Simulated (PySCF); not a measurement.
# C7H7FO at 2 levels of theory: results, times and hardware

C7H7FO (SMILES C=C(F)CC#CC(C)=O) has 16 atoms, and is taken here as neutral and with spin multiplicity 1. A run at the PBE0/def2-SVP level (161 basis functions) took 8.4 s in PySCF, on 1 thread of an AMD EPYC 7B13 (Zen 3). Every run below took under a minute.

Neighbour distances: C–F 1.36 Å, C–O 1.21 Å, C–C 1.20 to 1.51 Å, C–H 1.07 to 1.10 Å. NMR calculation with field gradients, computed with PySCF 2.14.0 (with in-house routines). Settings: pcSseg-1 (188 functions); density fitting; continuum solvent, acetonitrile. WP04 took 25 s on 1 thread of an AMD EPYC 7B13 (Zen 3). Result: mean C shielding 73.4 ppm, mean H shielding 28.37 ppm, HOMO–LUMO gap 4.93 eV.

The geometry is the same as above. Single point, computed with PySCF 2.14.0 (with in-house routines). Settings: def2-SVP (161 functions); density fitting; continuum solvent, acetonitrile. PBE0 took 8.4 s on 1 thread of an AMD EPYC 7B13 (Zen 3). Result: energy −445.10662 hartree, HOMO–LUMO gap 6.06 eV, dipole 3.84 D.

Times are wall-clock times, each measured once on a host shared with other jobs, which makes it rough. Results belong to these settings; their convergence is not shown here.
